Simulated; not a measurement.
Ga12P12H32: results and run times by method

Ga12P12H32 has 56 atoms, and is taken here with a charge of +1 and with spin multiplicity 2. A run at the PBE0-D4/def2-TZVP level (1212 basis functions) finished in 34 s, on one NVIDIA H100 GPU and 11 threads of an AMD EPYC 7R13 (Zen 3).

Neighbour distances: Ga–P 2.33 to 2.45 Å, Ga–H 1.57 to 1.59 Å, P–H 1.43 Å. Single points, computed with an electronic-structure code. Settings: def2-TZVP (1212 functions); unrestricted; no search from other starts; density fitting. Each run used one NVIDIA H100 GPU and 11 threads of an AMD EPYC 7R13 (Zen 3).

Method   Energy (hartree)  Wall time  Notes
PBE-D4   −27208.87090      16 s       started from an earlier run
PBE0-D4  −27209.71795      34 s

No ratio is drawn from the two times, since the runs differ in settings.

The PBE0-D4 run was launched with:
    dft run in.yaml --threads 11 --pin off --events-out ev --progress --plain --max-ram 110592MiB --backend cuda --devices 0, --max-vram 75GiB

Times are wall-clock times, each measured once on a shared host, where other jobs can slow it. The times of the program are those of a development build of December 2026. The results hold for the settings shown, and need not be converged.
